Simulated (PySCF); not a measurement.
# C5H6F4: results and run times by method

C5H6F4 (SMILES FCCCC(F)=C(F)F) has 15 atoms, and is taken here as neutral and with spin multiplicity 1. A TDDFT calculation at the PBE0/def2-SVPD level (240 basis functions) needed 50 s in PySCF, on 1 thread of an Arm Neoverse V1. Every run below took under a minute.

Neighbour distances: C–F 1.32 to 1.37 Å, C–C 1.33 to 1.54 Å, C–H 1.09 to 1.10 Å. TDDFT calculations with polarisability, computed with PySCF 2.14.0 (with in-house routines). Settings: density fitting. Hardware for each run: 1 thread of an Arm Neoverse V1.
- BP86 (def2-SVP, 156 functions; 1 singlet and 5 triplets; continuum solvent, chloroform): 18 s; lowest singlet excitation 6.65 eV, HOMO–LUMO gap 5.46 eV
- PBE0 (def2-SVPD, 240 functions; 6 singlets and 2 triplets): 50 s; lowest singlet excitation 6.46 eV, HOMO–LUMO gap 7.52 eV

No cost ratio is given, since the runs differ in settings.

Times are wall-clock times, each measured once on a shared host, where other jobs can slow it. The results hold for the settings shown, and need not be converged.
